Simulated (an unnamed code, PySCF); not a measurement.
# How long does CCSD(T) take for C2H7AlFN?

C2H7AlFN (SMILES C[N](C)[AlH][F]) has 12 atoms, and is taken here as neutral and with spin multiplicity 1. A run at the CCSD(T)/def2-TZVPP level (264 basis functions) needed 2.5 min in the unnamed code, on 4 threads of an Arm Neoverse V2. Every run below took under five minutes.

Neighbour distances include: Al–F 1.65 Å, Al–N 1.76 Å, C–N 1.44 Å, Al–H 1.57 Å. Single points, run with the unnamed code. Each one ran with 4 threads of an Arm Neoverse V2.

| Method | Basis | Energy (hartree) | Correlation energy (hartree) | HOMO–LUMO gap (eV) | Dipole (D) | Wall time | Notes |
| --- | --- | --- | --- | --- | --- | --- | --- |
| LDA | def2-TZVPP (264 functions) | −474.74698 | – | 4.24 | – | 1.1 s |  |
| revPBE-D4 | def2-TZVPP (264 functions) | −477.53952 | – | 4.36 | – | 1.8 s |  |
| B97M-V | def2-TZVPP (264 functions) | −477.55050 | – | 4.77 | – | 8.0 s |  |
| r²SCAN-D4 | def2-TZVPP (264 functions) | −477.50219 | – | 4.89 | 1.94 | 4.4 s | also forces |
| BHLYP-D4 | def2-TZVPP (264 functions) | −477.54424 | – | 8.22 | – | 2.6 s |  |
| HSE06-D4 | def2-TZVPP (264 functions) | −477.26217 | – | 5.56 | – | 2.9 s |  |
| PBE0-D4 | def2-TZVPP (264 functions) | −477.28082 | – | 6.32 | – | 2.5 s |  |
| PBE-QIDH | def2-TZVPP (264 functions) | −477.16037 | – | – | – | 4.8 s | 9 frozen orbitals |
| MP2 | def2-QZVPP (508 functions) | −476.80180 | −0.96244 | – | – | 20 s | 9 frozen orbitals |
| RPA@PBE | def2-TZVPP (264 functions) | −477.21906 | −1.45633 | – | – | 5.0 s | 9 frozen orbitals |
| CCSD(T) | def2-TZVPP (264 functions) | −476.78515 | −0.96490 | – | – | 2.5 min | 9 frozen orbitals |

With matching settings and hardware, PBE-QIDH/def2-TZVPP took about 4.3 times as long as LDA/def2-TZVPP, RPA@PBE/def2-TZVPP about 4.5 times and CCSD(T)/def2-TZVPP about 140 times. No ratio to LDA/def2-TZVPP is drawn for r²SCAN-D4/def2-TZVPP or MP2/def2-QZVPP, since the runs differ in settings.

Another geometry was used too. Neighbour distances include: Al–F 1.67 Å, Al–N 1.77 Å, C–N 1.44 Å, Al–H 1.57 Å. NMR calculations, run with PySCF 2.14.0 (with in-house routines). Settings: pcSseg-2 (285 functions); density fitting. Each one ran with 1 thread of an Arm Neoverse V1.

| Method | Mean C shielding (ppm) | Mean H shielding (ppm) | HOMO–LUMO gap (eV) |
| --- | --- | --- | --- |
| PBE | 137.4 | 28.09 | 4.24 |
| B3LYP | 138.0 | 28.39 | 5.77 |

The CCSD(T)/def2-TZVPP run was launched with `dft run in.yaml --threads 4 --pin off --events-out ev --progress --plain --max-ram 10444MiB`.

Times are wall-clock times, each measured once on a shared host, where other jobs can slow it. The times of the unnamed code are those of a development build of December 2026. Unless noted, its times include a search for a lower state from other starts. The results hold for the settings shown, and need not be converged.
